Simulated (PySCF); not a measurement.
The cost of calculations on C9H11F

C9H11F (SMILES CCC(F)c1ccccc1) has 21 atoms, and is taken here as neutral and with spin multiplicity 1. An NMR calculation at the PBE0/pcSseg-1 level (225 basis functions) took 65 s in PySCF, on 1 thread of an Arm Neoverse N1. Every run below took under five minutes.

Neighbour distances: C–F 1.38 Å, C–C 1.38 to 1.53 Å, C–H 1.08 to 1.10 Å. NMR calculations, computed with PySCF 2.14.0 (with in-house routines). Settings: density fitting. Each run used 1 thread of an Arm Neoverse N1.

Method  Basis                     Mean C shielding (ppm)  Mean H shielding (ppm)  HOMO–LUMO gap (eV)  Wall time
PBE0    pcSseg-1 (225 functions)  81.7                    27.15                   6.90                65 s
X3LYP   cc-pVDZ (195 functions)   94.7                    27.39                   6.67                56 s

No ratio is drawn from the two times, since the runs differ in settings.

Times are wall-clock times, each measured once on a shared host, where other jobs can slow it. Results belong to these settings; their convergence is not shown here.
